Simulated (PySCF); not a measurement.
# What OLYP and PBE0 cost for C4H4F3N

C4H4F3N (SMILES CC(C#N)C(F)(F)F) has 12 atoms, and is taken here as neutral and with spin multiplicity 1. An NMR calculation at the PBE0/pcSseg-1 level (156 basis functions) finished in 23 s in PySCF, on 1 thread of an Arm Neoverse V1.

Neighbour distances: C–F 1.34 Å, C–N 1.14 Å, C–C 1.45 to 1.53 Å, C–H 1.09 to 1.10 Å. NMR calculations with field gradients, run with PySCF 2.14.0 (with in-house routines). Settings: pcSseg-1 (156 functions); density fitting. Each run used 1 thread of an Arm Neoverse V1.
- OLYP: 29 s; mean C shielding 108.9 ppm, mean H shielding 29.78 ppm, HOMO–LUMO gap 7.84 eV
- PBE0: 23 s; mean C shielding 111.1 ppm, mean H shielding 29.72 ppm, HOMO–LUMO gap 10.33 eV

No cost ratio is given, since the runs differ in settings.

Each time is the wall time of a single run on a host shared with other jobs, which makes it rough. Results belong to these settings; their convergence is not shown here.
